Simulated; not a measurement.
# C5H2F3N at 3 levels of theory: results, times and hardware

C5H2F3N (SMILES N#CC1=CC1C(F)(F)F) has 11 atoms, and is taken here as neutral and with spin multiplicity 1. A run at the CCSD(T)/def2-SVP level (136 basis functions) finished in 25 s, on 4 threads of an Arm Neoverse V2. Every run below took under a minute.

Neighbour distances: C–F 1.34 Å, C–N 1.17 Å, C–C 1.31 to 1.51 Å, C–H 1.09 to 1.10 Å. Single points, run with an electronic-structure code. Hardware for each run: 4 threads of an Arm Neoverse V2.

| Method | Basis | Energy (hartree) | Correlation energy (hartree) | Wall time | Notes |
| --- | --- | --- | --- | --- | --- |
| MP2 | def2-TZVPP (307 functions) | −545.09468 | −1.69738 | 6.3 s | 9 frozen orbitals |
| CCSD(T) | def2-SVP (136 functions) | −544.16216 | −1.41492 | 25 s | 9 frozen orbitals |

No cost ratio is given, since the runs differ in settings.

Another geometry was used too. Neighbour distances: C–F 1.34 Å, C–N 1.15 Å, C–C 1.31 to 1.51 Å, C–H 1.06 to 1.09 Å. Single point, run with an electronic-structure code. Settings: def2-SVP (136 functions); no search from other starts. r²SCAN-D4 took 1.4 s on 4 threads of an Arm Neoverse V2. Result: energy −545.23920 hartree.

The CCSD(T)/def2-SVP run was launched with `dft run input.yaml --threads 4 --pin off --max-ram 7830MiB --events-out events.jsonl --progress --plain --runs-dir runs`.

Each time is the wall time of a single run on a host shared with other jobs, which makes it rough. The program was a development build of December 2026, and later builds may differ in speed. Unless noted, its times include a search for a lower state from other starts. Results belong to these settings; their convergence is not shown here.
